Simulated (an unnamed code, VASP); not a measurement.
# TiPdAs2 at 2 levels of theory: results, times and hardware

The system is a crystal of composition TiPdAs2. A relaxation of cell and atoms at the r²SCAN+rVV10 level (8 atoms, 8×8×6 k mesh) needed 3.8 min in the unnamed code, on 4 threads of an Arm Neoverse V1.

Starting cell: 8 atoms, space group Cmcm, edges of 9.686, 9.686 and 4.821 Å, angles of 90°, 90° and 163.6°, 15.95 Å³ per atom. Relaxation of cell and atoms, computed with the unnamed code. Settings: plane waves to 500 eV with PAW; an 8×8×6 k mesh; no spin polarisation. r²SCAN+rVV10 took 3.8 min on 4 threads of an Arm Neoverse V1. Result: relaxed volume 16.33 Å³/atom, no gap.

The cell is the same as at the start above. Single point with forces and stress, computed with VASP 6.6.1. Settings: plane waves to 500 eV with PAW (As, Pd, Ti_sv); a 6×6×6 k mesh; no spin polarisation; PBEsol with 1 MPI rank on an Intel Xeon. Result: no gap, pressure 0.3 GPa, largest force 0.022 eV/Å.

The r²SCAN+rVV10 run was launched with `dft run input.yaml --threads 4 --pin off --max-ram 4608MiB --backend cpu --events-out ev --progress --plain --runs-dir out`.

Each time is the wall time of a single run on a host shared with other jobs, which makes it rough. The unnamed code was a development build of December 2026, and later builds may differ in speed. Results belong to these settings; their convergence is not shown here.
